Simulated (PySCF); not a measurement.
# Timings for C3N3Tm: PBE, TPSSh and more

C3N3Tm has 7 atoms, and is taken here as neutral and with spin multiplicity 1. A run at the TPSSh level (117 basis functions) finished in 14 s in PySCF, on 2 threads of an Intel Xeon at 2.7 GHz, building on an earlier run. Every run below took under a minute.

Neighbour distances: Tm–N 2.17 Å, C–N 1.20 Å. Single points with forces, computed with PySCF 2.14.0. Settings: Tm lcecp-1-SVP with ECP58, N def2-SVP, C def2-SVP (117 functions); density fitting; 12 f electrons in the core, outside the multiplicity; started from an earlier run. Each one ran with 2 threads of an Intel Xeon at 2.7 GHz.

| Method | Energy (hartree) | HOMO–LUMO gap (eV) | Wall time |
| --- | --- | --- | --- |
| PBE | −316.87324 | 2.89 | 10 s |
| TPSS | −317.25117 | 3.39 | 15 s |
| r²SCAN | −317.05399 | 3.83 | 14 s |
| TPSSh | −317.20850 | 4.33 | 14 s |

No ratio to PBE is drawn for TPSS, r²SCAN or TPSSh, because of a start from an earlier run.

The TPSSh run was launched with `OMP_NUM_THREADS=2 python run.py`.

Times are wall-clock times, each measured once on a host shared with other jobs, which makes it rough. The results hold for the settings shown, and need not be converged.
